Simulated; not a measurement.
CH5FNO2: results and run times by method

CH5FNO2 (SMILES O[NH2+]C(O)F) has 10 atoms, and is taken here with a charge of +1 and with spin multiplicity 1. A run at the CCSD(T)/def2-SVP level (95 basis functions) finished in 8.4 s, on 2 threads of an Arm Neoverse V1.

Neighbour distances include: C–F 1.34 Å, N–O 1.39 Å, C–O 1.35 Å, C–N 1.53 Å. Single points, computed with an electronic-structure code. Each one ran with 2 threads of an Arm Neoverse V1.

Method   Basis                       Energy (hartree)  Correlation energy (hartree)  Wall time  Notes
MP2      def2-TZVPP (225 functions)  −345.32953        −1.09895                      5.4 s      5 frozen orbitals
CCSD(T)  def2-SVP (95 functions)     −344.72233        −0.91589                      8.4 s      5 frozen orbitals

No cost ratio is given, since the runs differ in settings.

Another geometry was used too. Neighbour distances include: C–F 1.35 Å, N–O 1.38 Å, C–O 1.34 Å, C–N 1.52 Å. Single point, computed with an electronic-structure code. Settings: def2-SVP (95 functions); no search from other starts. r²SCAN-D4 took 1.5 s on 2 threads of an Arm Neoverse V1. Result: energy −345.39149 hartree.

The CCSD(T)/def2-SVP run was launched with:
    dft run input.yaml --threads 2 --pin off --max-ram 4350MiB --events-out events.jsonl --progress --plain --runs-dir runs

Each time is the wall time of a single run on a shared host, where other jobs can slow it. The program was a development build of December 2026, and later builds may differ in speed. Unless noted, its times include a search for a lower state from other starts. The results hold for the settings shown, and need not be converged.
